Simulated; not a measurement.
# How long does CCSD(T) take for C5H5NOS?

C5H5NOS (SMILES O=Cc1ccn(S)c1) has 13 atoms, and is taken here as neutral and with spin multiplicity 1. A run at the CCSD(T)/def2-SVP level (141 basis functions) took 62 s, on 2 threads of an Arm Neoverse V1. Every run below took under five minutes.

Neighbour distances include: N–S 1.72 Å, C–O 1.21 Å, C–N 1.37 to 1.39 Å, C–C 1.37 to 1.46 Å. Single points, computed with an electronic-structure code. Each one ran with 2 threads of an Arm Neoverse V1.

| Method | Basis | Energy (hartree) | Correlation energy (hartree) | Wall time | Notes |
| --- | --- | --- | --- | --- | --- |
| MP2 | def2-TZVPP (329 functions) | −720.57501 | −1.38982 | 23 s | 12 frozen orbitals |
| CCSD(T) | def2-SVP (141 functions) | −719.89482 | −1.21307 | 62 s | 12 frozen orbitals |

No cost ratio is given, since the runs differ in settings.

Another geometry was used too. Neighbour distances include: N–S 1.71 Å, C–O 1.21 Å, C–N 1.35 to 1.37 Å, C–C 1.36 to 1.45 Å. Single point, computed with an electronic-structure code. Settings: def2-SVP (141 functions); no search from other starts. r²SCAN-D4 took 4.2 s on 2 threads of an Arm Neoverse V1. Result: energy −721.10284 hartree, HOMO–LUMO gap 3.91 eV.

The CCSD(T)/def2-SVP run was launched with `dft run input.yaml --threads 2 --pin off --max-ram 5220MiB --events-out events.jsonl --progress --plain --runs-dir runs`.

Each time is the wall time of a single run on a host shared with other jobs, which makes it rough. The program was a development build of December 2026, and later builds may differ in speed. Unless noted, its times include a search for a lower state from other starts. Results belong to these settings; their convergence is not shown here.
